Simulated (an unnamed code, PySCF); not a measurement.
# Ge2Si2H10S: results and run times by method

Ge2Si2H10S (SMILES [SiH3][S][GeH2][GeH2][SiH3]) has 15 atoms, and is taken here as neutral and with spin multiplicity 1. A run at the RPA@PBE0/aug-cc-pVTZ level (498 basis functions) needed 64 s in the unnamed code, on 4 threads of an Arm Neoverse V1.

Neighbour distances include: Ge–Ge 2.42 Å, Ge–S 2.23 Å, Ge–Si 2.35 Å, Si–S 2.14 Å. Single point, computed with the unnamed code. Settings: aug-cc-pVTZ (498 functions). RPA@PBE0 (33 frozen orbitals) took 64 s on 4 threads of an Arm Neoverse V1. Result: energy −5133.49028 hartree, correlation energy −1.41594 hartree.

Another geometry was used too. Neighbour distances include: Ge–Ge 2.41 Å, Ge–S 2.23 Å, Ge–Si 2.35 Å, Si–S 2.14 Å. NMR calculation with field gradients, run with PySCF 2.14.0 (with in-house routines). Settings: pcSseg-1 (204 functions); density fitting; PBE0. Result: mean H shielding 27.47 ppm, HOMO–LUMO gap 6.59 eV.

The RPA@PBE0/aug-cc-pVTZ run was launched with `dft run input.yaml --threads 4 --pin off --max-ram 10800MiB --backend cpu --events-out ev --progress --plain --runs-dir out`.

Times are wall-clock times, each measured once on a shared host, where other jobs can slow it. The times of the unnamed code are those of a development build of December 2026. Unless noted, its times include a search for a lower state from other starts. The results hold for the settings shown, and need not be converged.
